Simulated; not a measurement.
# C4H10N2: results and run times by method

C4H10N2 (SMILES NC1CC(N)C1) has 16 atoms, and is taken here as neutral and with spin multiplicity 1. A run at the CCSD(T)/def2-SVP level (134 basis functions) finished in 33 s, on 2 threads of an Arm Neoverse V2. Every run below took under a minute.

Neighbour distances: C–N 1.44 to 1.45 Å, C–C 1.54 to 1.55 Å, N–H 1.02 Å, C–H 1.10 Å. Single points, run with an electronic-structure code. Each run used 2 threads of an Arm Neoverse V2.

| Method | Basis | Energy (hartree) | Correlation energy (hartree) | Wall time | Notes |
| --- | --- | --- | --- | --- | --- |
| MP2 | def2-TZVPP (326 functions) | −267.36430 | −1.11153 | 11 s | 6 frozen orbitals |
| CCSD(T) | def2-SVP (134 functions) | −266.94952 | −0.99660 | 33 s | 6 frozen orbitals |

No ratio is drawn from the two times, since the runs differ in settings.

Another geometry was used too. Neighbour distances: C–N 1.44 to 1.45 Å, C–C 1.54 to 1.55 Å, N–H 1.01 Å, C–H 1.09 to 1.10 Å. Single point, computed with an electronic-structure code. Settings: def2-SVP (134 functions); no search from other starts. r²SCAN-D4 took 2.7 s on 2 threads of an Arm Neoverse V2. Result: energy −267.54914 hartree, HOMO–LUMO gap 6.58 eV.

The CCSD(T)/def2-SVP run was launched with `dft run input.yaml --threads 2 --pin off --max-ram 5220MiB --events-out events.jsonl --progress --plain --runs-dir runs`.

Each time is the wall time of a single run on a shared host, where other jobs can slow it. The times of the program are those of a development build of December 2026. Unless noted, its times include a search for a lower state from other starts. Results belong to these settings; their convergence is not shown here.
